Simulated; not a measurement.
# What PBE and B2PLYP cost for AlP

AlP has 2 atoms, and is taken here as neutral and with spin multiplicity 1. A run at the B2PLYP/def2-QZVPP level (140 basis functions) needed 14 s, on one NVIDIA H100 GPU and 2 threads of an AMD EPYC 7R13 (Zen 3).

Neighbour distances: Al–P 1.68 Å. The geometry need not be a minimum. Single points, computed with an electronic-structure code.

| Method | Basis | Energy (hartree) | Correlation energy (hartree) | HOMO–LUMO gap (eV) | Dipole (D) | Wall time | Hardware | Notes |
| --- | --- | --- | --- | --- | --- | --- | --- | --- |
| PBE | 6-31G (26 functions) | −583.20733 | – | – | – | 1.1 s | 1 thread, Arm Neoverse V2 | unrestricted |
| r²SCAN | 6-31G (26 functions) | −583.44034 | – | – | 3.25 | 10 s | 1 thread, Arm Neoverse V2 | unrestricted; also forces |
| HF | cc-pVTZ-DK (68 functions) | −583.70117 | – | 7.63 | 3.91 | 0.42 s | 1 thread, Arm Neoverse V2 | also forces |
| B3LYP | 6-31G (26 functions) | −583.53068 | – | – | – | 0.78 s | 1 thread, Arm Neoverse V2 | unrestricted |
| PBE0 | 6-31G (26 functions) | −583.24872 | – | – | – | 0.39 s | 1 thread, Arm Neoverse V2 |  |
| ωB97M-V | 6-31G (26 functions) | −583.45566 | – | – | 3.48 | 4.3 s | 1 thread, Arm Neoverse V2 | unrestricted; also forces |
| B2PLYP | 6-31G (26 functions) | −583.21540 | – | – | – | 4.0 s | 1 thread, Arm Neoverse V2 | 10 frozen orbitals; unrestricted |
| MP2 | cc-pVDZ (36 functions) | −582.60063 | −0.17589 | – | – | 0.27 s | 1 thread, Arm Neoverse V1 | 10 frozen orbitals |
| RPA@PBE | 6-31G (26 functions) | −582.51139 | −0.18131 | – | – | 2.0 s | 1 thread, Arm Neoverse V2 | 10 frozen orbitals; unrestricted |
| MRCISD+Q(2,2) | 6-31G (26 functions) | −582.47176 | – | – | – | 0.42 s | 1 thread, Arm Neoverse V2 | frozen core |
| SC-NEVPT2(2,2) | 6-31G (26 functions) | −582.45513 | – | – | – | 0.30 s | 1 thread, Arm Neoverse V2 | frozen core |
| CCSD(T) | 6-31G (26 functions) | −582.47219 | −0.12981 | – | – | 0.42 s | 1 thread, Arm Neoverse V2 | 10 frozen orbitals; also forces |
| CCSD(T) | cc-pVDZ (36 functions) | −582.62866 | −0.20393 | – | – | 0.84 s | 1 thread, Arm Neoverse V1 | 10 frozen orbitals; also forces |
| BCCD(T) | 6-31G (26 functions) | −582.47224 | −0.12986 | – | – | 0.36 s | 1 thread, Arm Neoverse V2 | 10 frozen orbitals |
| CCSDT | def2-SVPD (48 functions) | −582.45842 | −0.21556 | – | – | 3.5 s | 1 thread, Arm Neoverse V2 | 10 frozen orbitals |
| CCSDT(Q) | 6-31G (26 functions) | −582.47381 | −0.13142 | – | – | 0.66 s | 1 thread, Arm Neoverse V2 | 10 frozen orbitals |
| CCSDTQ | 6-31G (26 functions) | −582.47364 | −0.13125 | – | – | 2.7 s | 1 thread, Arm Neoverse V2 | 10 frozen orbitals |
| full CI | 6-31G (26 functions) | −582.47374 | – | – | – | 3.8 s | 1 thread, Arm Neoverse V2 | 10 frozen orbitals |

With matching settings and hardware, full CI/6-31G took about 1.4 times as long as CCSDTQ/6-31G. ⟨S²⟩ of the unrestricted determinant reaches 0.32, against 0.00 for a pure spin state. CCSDTQ/6-31G lies 1.45 millihartree below CCSD(T)/6-31G.

Another geometry was used too. Neighbour distances: Al–P 2.21 Å. Single points, computed with an electronic-structure code. Settings: unrestricted.

| Method | Basis | Energy (hartree) | Wall time | Hardware | Notes |
| --- | --- | --- | --- | --- | --- |
| PBE | cc-pVDZ (36 functions) | −583.40327 | 6.0 s | 1 thread, AMD EPYC 7R13 (Zen 3) |  |
| B97M-V | def2-QZVPP (140 functions) | −583.57454 | 18 s | 1 × NVIDIA H100 + 2 threads, AMD EPYC 7R13 (Zen 3) |  |
| PBE0 | def2-QZVPP (140 functions) | −583.48200 | 10 s | 1 × NVIDIA H100 + 2 threads, AMD EPYC 7R13 (Zen 3) |  |
| B2PLYP | def2-QZVPP (140 functions) | −583.48774 | 14 s | 1 × NVIDIA H100 + 2 threads, AMD EPYC 7R13 (Zen 3) | 10 frozen orbitals |

No ratio to PBE/cc-pVDZ is drawn for B97M-V/def2-QZVPP, PBE0/def2-QZVPP or B2PLYP/def2-QZVPP, since the runs differ in hardware and settings. ⟨S²⟩ of the unrestricted determinant reaches 1.03, against 0.00 for a pure spin state.

The B2PLYP/def2-QZVPP run was launched with `dft run in.yaml --threads 2 --pin off --events-out ev --progress --plain --max-ram 24576MiB --backend cuda --devices 0, --max-vram 18GiB`.

Times are wall-clock times, each measured once on a host shared with other jobs, which makes it rough. Other jobs may have used the GPU too. The times of the program are those of a development build of December 2026. Unless noted, its times include a search for a lower state from other starts. The results hold for the settings shown, and need not be converged.
